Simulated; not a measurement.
# How long does CCSD(T) take for C3H10GeS?

C3H10GeS (SMILES C[C](C)(S)[GeH3]) has 15 atoms, and is taken here as neutral and with spin multiplicity 1. A run at the CCSD(T)/def2-SVP level (142 basis functions) needed 14 s, on 2 threads of an Intel Xeon 6975P-C (Granite Rapids). Every run below took under a minute.

Neighbour distances include: Ge–C 2.00 Å, C–S 1.86 Å, C–C 1.53 Å, Ge–H 1.55 to 1.56 Å. Single points, computed with an electronic-structure code. Each one ran with 2 threads of an Intel Xeon 6975P-C (Granite Rapids).
- MP2 (def2-TZVPP, 323 functions; 17 frozen orbitals): 9.6 s; energy −2593.34607 hartree, correlation energy −0.98325 hartree
- CCSD(T) (def2-SVP, 142 functions; 17 frozen orbitals): 14 s; energy −2592.73774 hartree, correlation energy −0.90392 hartree

No cost ratio is given, since the runs differ in settings.

Another geometry was used too. Neighbour distances include: Ge–C 2.00 Å, C–S 1.85 Å, C–C 1.52 Å, Ge–H 1.49 to 1.50 Å. Single point, computed with an electronic-structure code. Settings: def2-SVP (142 functions); no search from other starts. r²SCAN-D4 took 1.9 s on 2 threads of an Intel Xeon 6975P-C (Granite Rapids). Result: energy −2594.94001 hartree, HOMO–LUMO gap 5.42 eV.

The CCSD(T)/def2-SVP run was launched with `dft run input.yaml --threads 2 --pin off --max-ram 5220MiB --events-out events.jsonl --progress --plain --runs-dir runs`.

Each time is the wall time of a single run on a host shared with other jobs, which makes it rough. The times of the program are those of a development build of December 2026. Unless noted, its times include a search for a lower state from other starts. Results belong to these settings; their convergence is not shown here.
